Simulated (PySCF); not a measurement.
# C6H8O2 at 2 levels of theory: results, times and hardware

C6H8O2 (SMILES C=COC(=O)C=CC) has 16 atoms, and is taken here as neutral and with spin multiplicity 1. An NMR calculation at the PBE0/pcSseg-1 level (176 basis functions) finished in 17 s in PySCF, on 1 thread of an Arm Neoverse V2. Every run below took under a minute.

Neighbour distances: C–O 1.21 to 1.37 Å, C–C 1.32 to 1.48 Å, C–H 1.07 to 1.09 Å. NMR calculations, computed with PySCF 2.14.0 (with in-house routines). Settings: density fitting. Each one ran with 1 thread of an Arm Neoverse V2.
- PBE0 (pcSseg-1, 176 functions; also field gradients): 17 s; mean C shielding 65.4 ppm, mean H shielding 26.98 ppm, HOMO–LUMO gap 5.86 eV
- X3LYP (aug-cc-pVDZ, 256 functions): 31 s; mean C shielding 78.7 ppm, mean H shielding 27.11 ppm, HOMO–LUMO gap 5.50 eV

No ratio is drawn from the two times, since the runs differ in settings.

Times are wall-clock times, each measured once on a host shared with other jobs, which makes it rough. The results hold for the settings shown, and need not be converged.
